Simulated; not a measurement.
# BSnSiH3 at 2 levels of theory: results, times and hardware

BSnSiH3 has 6 atoms, and is taken here as neutral and with spin multiplicity 1. A run at the r²SCAN-D4/def2-SVP level (73 basis functions) took 1.2 s, on 2 threads of an Arm Neoverse V1. Every run below took under ten seconds.

Neighbour distances include: B–Sn 2.30 Å, B–Si 1.81 Å, Sn–H 1.88 Å, Si–H 1.47 Å. Single points, computed with an electronic-structure code. Hardware for each run: 2 threads of an Arm Neoverse V1.

| Method | Basis | Energy (hartree) | Wall time | Notes |
| --- | --- | --- | --- | --- |
| r²SCAN-D4 | def2-SVP (73 functions) | −530.25990 | 1.2 s | no search from other starts; core potential |
| HF | STO-3G (44 functions) | −6274.79579 | 0.34 s |  |

No cost ratio is given, since the runs differ in settings.

The r²SCAN-D4/def2-SVP run was launched with `dft run input.yaml --threads 2 --pin off --max-ram 4350MiB --events-out events.jsonl --progress --plain --runs-dir runs`.

Each time is the wall time of a single run on a host shared with other jobs, which makes it rough. The program was a development build of December 2026, and later builds may differ in speed. Unless noted, its times include a search for a lower state from other starts. The results hold for the settings shown, and need not be converged.
